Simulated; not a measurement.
# SiNH3OCl2F: results and run times by method

SiNH3OCl2F (SMILES N[OH+][Si](F)(Cl)Cl) has 9 atoms, and is taken here with a charge of +1 and with spin multiplicity 1. A run at the r²SCAN-D4/def2-SVP level (111 basis functions) needed 1.0 s, on 2 threads of an Intel Xeon 6975P-C (Granite Rapids). Every run below took under ten seconds.

Neighbour distances include: Si–Cl 1.93 to 1.94 Å, Si–F 1.59 Å, Si–O 2.10 Å, N–O 1.45 Å. Single points, computed with an electronic-structure code. Each run used 2 threads of an Intel Xeon 6975P-C (Granite Rapids).

| Method | Basis | Energy (hartree) | HOMO–LUMO gap (eV) | Wall time | Notes |
| --- | --- | --- | --- | --- | --- |
| r²SCAN-D4 | def2-SVP (111 functions) | −1440.57554 | 4.67 | 1.0 s | no search from other starts |
| HF | STO-3G (45 functions) | −1421.98248 | – | 0.16 s |  |

No ratio is drawn from the two times, since the runs differ in settings.

The r²SCAN-D4/def2-SVP run was launched with `dft run input.yaml --threads 2 --pin off --max-ram 4350MiB --events-out events.jsonl --progress --plain --runs-dir runs`.

Times are wall-clock times, each measured once on a host shared with other jobs, which makes it rough. The program was a development build of December 2026, and later builds may differ in speed. Unless noted, its times include a search for a lower state from other starts. Results belong to these settings; their convergence is not shown here.
